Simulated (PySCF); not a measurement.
# C4H8F2O2Si: results and run times by method

C4H8F2O2Si (SMILES FC(F)OC1CCO[SiH2]1) has 17 atoms, and is taken here as neutral and with spin multiplicity 1. An NMR calculation at the PBE0/pcSseg-1 level (200 basis functions) took 35 s in PySCF, on 1 thread of an Arm Neoverse V2. Every run below took under a minute.

Neighbour distances include: Si–O 1.68 Å, Si–C 1.91 Å, C–F 1.33 to 1.36 Å, C–O 1.35 to 1.43 Å. NMR calculations, computed with PySCF 2.14.0 (with in-house routines). Settings: pcSseg-1 (200 functions); density fitting. Hardware for each run: 1 thread of an Arm Neoverse V2.

| Method | Mean C shielding (ppm) | Mean H shielding (ppm) | HOMO–LUMO gap (eV) | Wall time | Notes |
| --- | --- | --- | --- | --- | --- |
| KT3 | 106.8 | 27.34 | 6.12 | 43 s |  |
| PBE0 | 108.8 | 27.16 | 8.46 | 35 s | continuum solvent, dimethylsulfoxide |

No ratio is drawn from the two times, since the runs differ in settings.

Each time is the wall time of a single run on a host shared with other jobs, which makes it rough. The results hold for the settings shown, and need not be converged.
